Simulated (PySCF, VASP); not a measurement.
# What PBE cost for GeSiH6

The system is GeSiH6 in a periodic box.

Cell: 8 atoms, edges of 13.000, 13.000 and 14.000 Å, angles of 90°. Single points, computed with PySCF 2.14.0. Settings: Gaussian basis 6-31g* (all-electron); a 1×1×1 k mesh; no spin polarisation; integrals read from an earlier run. Hardware for each run: 2 threads of an Intel Xeon at 2.7 GHz.

| Method | Gap (eV) | Correlation energy (eV/atom) | Notes |
| --- | --- | --- | --- |
| RPA@PBE | – | −1.835 | 14 frozen bands |
| G₀W₀@PBE0 | 12.54 | – | 14 frozen bands |

The 12.54 eV of G₀W₀@PBE0 is a quasiparticle gap; its starting point has 8.91 eV.

The cell is the same as above. Single points with forces and stress, run with VASP 6.6.1. Settings: plane waves to 520 eV with PAW (Ge_d, H, Si); a 1×1×1 k mesh; no spin polarisation. Each run used 1 MPI rank on an Intel Xeon Platinum 8488C (Sapphire Rapids).

| Method | Gap (eV) | Largest force (eV/Å) | Wall time | Notes |
| --- | --- | --- | --- | --- |
| PBE | 6.22 | 0.122 | 4.9 min |  |
| SCAN-D3(BJ) | 6.98 | 0.267 | 25 min |  |
| HSE06 | 7.24 | 0.185 | 15 min | PRECFOCK = Fast |

No ratio to PBE is drawn for SCAN-D3(BJ) or HSE06, since the runs differ in settings. From PBE to HSE06 the gap goes from 6.22 to 7.24 eV. The time of HSE06 includes a first step with PBE, which took 3.2 min.

The G₀W₀@PBE0 run was launched with `OMP_NUM_THREADS=2 python -u run.py > log`.

Each time is the wall time of a single run on a host shared with other jobs, which makes it rough. Gaps lie between the cell's highest filled and lowest empty level on the k mesh. The results hold for the settings shown, and need not be converged.
